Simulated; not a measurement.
C3H2F at 2 levels of theory: results, times and hardware

C3H2F (SMILES [C-]#CCF) has 6 atoms, and is taken here with a charge of −1 and with spin multiplicity 3, which need not be its ground state. A run at the PBE0/def2-TZVPD level (169 basis functions) took 2.3 min, on 1 thread of an Intel Xeon at 2.5 GHz (Skylake/Cascade Lake). Every run below took under five minutes.

Neighbour distances: C–F 1.44 Å, C–C 1.25 to 1.44 Å, C–H 1.11 Å. Single point, computed with an electronic-structure code. Settings: def2-TZVPD (169 functions); unrestricted. PBE0 took 2.3 min on 1 thread of an Intel Xeon at 2.5 GHz (Skylake/Cascade Lake). Result: energy −214.97193 hartree.

Another geometry was used too. Neighbour distances: C–F 1.46 Å, C–C 1.23 to 1.45 Å, C–H 1.11 Å. Single point, computed with an electronic-structure code. Settings: def2-SVPD (99 functions); unrestricted; no search from other starts. r²SCAN-D4 took 7.5 s on 1 thread of an Intel Xeon at 2.5 GHz (Skylake/Cascade Lake). Result: energy −214.85154 hartree.

The PBE0/def2-TZVPD run was launched with:
    dft run input.yaml --threads 1 --pin off --max-ram 2610MiB --events-out events.jsonl --progress --plain --runs-dir runs

Each time is the wall time of a single run on a host shared with other jobs, which makes it rough. The program was a development build of December 2026, and later builds may differ in speed. Unless noted, its times include a search for a lower state from other starts. The results hold for the settings shown, and need not be converged.
